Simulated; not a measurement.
# InH2Br at 8 levels of theory: results, times and hardware

InH2Br has 4 atoms, and is taken here with a charge of +1 and with spin multiplicity 2. A run at the CCSD(T)/def2-TZVPP level (126 basis functions) needed 28 s, on 4 threads of an Intel Xeon Platinum 8259CL (Cascade Lake).

Neighbour distances: In–Br 2.48 Å, In–H 1.71 Å. Single points, computed with an electronic-structure code. Settings: unrestricted; core potential. Each one ran with 4 threads of an Intel Xeon Platinum 8259CL (Cascade Lake).

| Method | Basis | Energy (hartree) | Correlation energy (hartree) | Wall time | Notes |
| --- | --- | --- | --- | --- | --- |
| PBE-D4 | def2-TZVPP (126 functions) | −2764.77565 | – | 9.0 s |  |
| r²SCAN-D4 | def2-TZVPP (126 functions) | −2765.21457 | – | 17 s |  |
| B3LYP-D4 | def2-TZVPP (126 functions) | −2765.25915 | – | 3.3 s |  |
| PBE0-D4 | def2-TZVPP (126 functions) | −2764.85763 | – | 2.8 s |  |
| ωB97M-V | def2-TZVPP (126 functions) | −2764.94727 | – | 15 s |  |
| B2PLYP | def2-TZVPP (126 functions) | −2764.55117 | – | 10 s | 13 frozen orbitals |
| MP2 | def2-QZVPP (231 functions) | −2763.56948 | −1.02783 | 43 s | 13 frozen orbitals |
| CCSD(T) | def2-TZVPP (126 functions) | −2763.04999 | −0.55969 | 28 s | 13 frozen orbitals |

No ratio to PBE-D4/def2-TZVPP is drawn for the higher levels, because of different settings or searches for a lower state.

The CCSD(T)/def2-TZVPP run was launched with `dft run in.yaml --threads 4 --pin off --events-out ev --progress --plain --max-ram 10444MiB`.

Times are wall-clock times, each measured once on a host shared with other jobs, which makes it rough. The times of the program are those of a development build of December 2026. Unless noted, its times include a search for a lower state from other starts. Results belong to these settings; their convergence is not shown here.
